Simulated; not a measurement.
# C5H3FN2Se at 2 levels of theory: results, times and hardware

C5H3FN2Se has 12 atoms, and is taken here as neutral and with spin multiplicity 1. A run at the r²SCAN-D4/def2-SVP level (159 basis functions) took 26 s, on 4 threads of an Arm Neoverse V1.

Neighbour distances: C–F 1.38 Å, C–N 1.14 to 1.15 Å, C–C 1.21 to 1.44 Å, C–H 1.06 to 1.10 Å. No bond of normal length joins C4H2FN, CHN and Se, which come within 2.43 Å. Single points, computed with an electronic-structure code. Hardware for each run: 4 threads of an Arm Neoverse V1.
- r²SCAN-D4 (def2-SVP, 159 functions; no search from other starts): 26 s; energy −2802.13718 hartree
- HF (STO-3G, 61 functions): 4.5 s; energy −2767.55246 hartree

No ratio is drawn from the two times, since the runs differ in settings.

The r²SCAN-D4/def2-SVP run was launched with `dft run input.yaml --threads 4 --pin off --max-ram 7830MiB --events-out events.jsonl --progress --plain --runs-dir runs`.

Each time is the wall time of a single run on a host shared with other jobs, which makes it rough. The times of the program are those of a development build of December 2026. Unless noted, its times include a search for a lower state from other starts. Results belong to these settings; their convergence is not shown here.
